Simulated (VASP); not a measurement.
# How long does r²SCAN take for N?

The system is a crystal of composition N. A relaxation of cell and atoms at the r²SCAN level (4 atoms, 6×6×4 k mesh) finished in 42 min in VASP, with 1 MPI rank on an Intel Xeon (Emerald Rapids).

Starting cell: 4 atoms, space group Cmce, edges of 2.837, 2.837 and 6.381 Å, angles of 90°, 90° and 66.9°, 11.81 Å³ per atom. Relaxations of cell and atoms, computed with VASP 6.6.1. Settings: plane waves to 600 eV with PAW (N); a 6×6×4 k mesh; no spin polarisation.
- PBE: 9.0 min with 1 MPI rank on an Intel Xeon Platinum 8259CL (Cascade Lake); relaxed volume 18.74 Å³/atom, gap 7.02 eV
- r²SCAN: 42 min with 1 MPI rank on an Intel Xeon (Emerald Rapids); relaxed volume 17.57 Å³/atom, gap 7.41 eV

No cost ratio is given, since the runs differ in hardware. The cell relaxes to 17.57 Å³ per atom with r²SCAN, against 18.74 with PBE. The time of r²SCAN includes a first step with PBE, which took 9.0 s.

Each step of the r²SCAN run was launched with `mpirun -np 1 vasp_std > vasp.out`.

Each time is the wall time of a single run on a shared host, where other jobs can slow it. Gaps are read on the k mesh, which can miss the band edges. Results belong to these settings; their convergence is not shown here.
